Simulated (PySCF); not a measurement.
# The cost of calculations on C2H4ClFO2S

C2H4ClFO2S (SMILES CC(F)S(=O)(=O)Cl) has 11 atoms, and is taken here as neutral and with spin multiplicity 1. A TDDFT calculation at the PBE0/def2-SVPD level (195 basis functions) took 23 s in PySCF, on 1 thread of an Intel Xeon 6975P-C (Granite Rapids).

Neighbour distances include: S–Cl 2.03 Å, S–O 1.42 to 1.43 Å, C–S 1.84 Å, C–F 1.35 Å. TDDFT calculations with polarisability, computed with PySCF 2.14.0 (with in-house routines). Settings: density fitting. Each run used 1 thread of an Intel Xeon 6975P-C (Granite Rapids).

| Method | Basis | Lowest singlet excitation (eV) | HOMO–LUMO gap (eV) | Wall time | Notes |
| --- | --- | --- | --- | --- | --- |
| BLYP | MINI (47 functions) | 4.25 | 3.95 | 4.6 s | 3 singlets and 2 triplets |
| PBE0 | def2-SVPD (195 functions) | 5.89 | 7.50 | 23 s | 6 singlets and 5 triplets; also fields on a grid |

No cost ratio is given, since the runs differ in settings.

Each time is the wall time of a single run on a shared host, where other jobs can slow it. The results hold for the settings shown, and need not be converged.
